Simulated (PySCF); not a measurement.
# C7H6O4Se: results and run times by method

C7H6O4Se (SMILES COC(=O)c1cc([SeH])cc(=O)o1) has 18 atoms, and is taken here as neutral and with spin multiplicity 1. A run at the B3LYP/def2-SVP level (216 basis functions) took 24 s in PySCF, on 1 thread of an Arm Neoverse V1.

Neighbour distances include: C–Se 1.90 Å, C–O 1.20 to 1.42 Å, C–C 1.35 to 1.50 Å, Se–H 1.45 Å. NMR calculation, run with PySCF 2.14.0 (with in-house routines). Settings: 6-31G* (198 functions); density fitting. ωB97X-D took 64 s on 1 thread of an Arm Neoverse V1. Result: mean C shielding 71.0 ppm, mean H shielding 27.80 ppm, HOMO–LUMO gap 7.97 eV.

The geometry is the same as above. Single point, computed with PySCF 2.14.0 (with in-house routines). Settings: def2-SVP (216 functions); density fitting. B3LYP took 24 s on 1 thread of an Arm Neoverse V1. Result: energy −2972.11160 hartree, HOMO–LUMO gap 4.10 eV, dipole 3.38 D.

Each time is the wall time of a single run on a shared host, where other jobs can slow it. The results hold for the settings shown, and need not be converged.
